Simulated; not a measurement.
# The cost of calculations on CH2CuGaSi

CH2CuGaSi has 6 atoms, and is taken here with a charge of +1 and with spin multiplicity 2. A run at the r²SCAN-D4/def2-SVP level (105 basis functions) finished in 8.1 s, on 2 threads of an Arm Neoverse V2. Every run below took under a minute.

Neighbour distances: Cu–C 2.07 Å, Si–C 1.81 Å, Cu–H 1.57 Å, C–H 1.11 Å. No bond of normal length joins CH2CuSi and Ga, which come within 2.49 Å. Single points, run with an electronic-structure code. Settings: unrestricted. Each run used 2 threads of an Arm Neoverse V2.

| Method | Basis | Energy (hartree) | Wall time | Notes |
| --- | --- | --- | --- | --- |
| r²SCAN-D4 | def2-SVP (105 functions) | −3893.12589 | 8.1 s | no search from other starts |
| HF | STO-3G (52 functions) | −3845.39585 | 51 s |  |

No cost ratio is given, since the runs differ in settings. ⟨S²⟩ of the unrestricted determinant reaches 3.00, against 0.75 for a pure spin state.

The r²SCAN-D4/def2-SVP run was launched with `dft run input.yaml --threads 2 --pin off --max-ram 4350MiB --events-out events.jsonl --progress --plain --runs-dir runs`.

Times are wall-clock times, each measured once on a shared host, where other jobs can slow it. The program was a development build of December 2026, and later builds may differ in speed. Unless noted, its times include a search for a lower state from other starts. Results belong to these settings; their convergence is not shown here.
